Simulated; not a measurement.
# How long does PBE0 take for GeSiH7Cl?

GeSiH7Cl has 10 atoms, and is taken here as neutral and with spin multiplicity 1. A geometry optimisation at the PBE0/def2-SVP level (103 basis functions) finished in 31 s, on 2 threads of an Intel Xeon Platinum 8259CL (Cascade Lake). Every run below took under a minute.

Neighbour distances at the start: Ge–Cl 2.20 Å, Ge–H 1.53 to 1.54 Å, Si–H 1.47 to 1.50 Å. No bond of normal length joins GeH3Cl and SiH4, which come within 2.57 Å. Geometry optimisation, run with an electronic-structure code. Settings: def2-SVP (103 functions). PBE0 took 31 s on 2 threads of an Intel Xeon Platinum 8259CL (Cascade Lake). Result: energy −2829.86399 hartree, dipole 1.86 D.

Neighbour distances at the start: Ge–Cl 2.21 Å, Ge–H 1.55 Å, Si–H 1.47 to 1.50 Å. No bond of normal length joins GeH3Cl and SiH4, which come within 1.87 Å. Geometry optimisation, run with an electronic-structure code. Settings: def2-SVP (103 functions). BLYP took 28 s on 2 threads of an Arm Neoverse V2. Result: energy −2830.42998 hartree, dipole 2.03 D.

The PBE0 run was launched with `dft run input.yaml --threads 2 --pin off --max-ram 3072MiB --backend cpu --events-out ev --progress --plain --runs-dir out`.

Times are wall-clock times, each measured once on a host shared with other jobs, which makes it rough. The times of the program are those of a development build of December 2026. Unless noted, its times include a search for a lower state from other starts. Results belong to these settings; their convergence is not shown here.
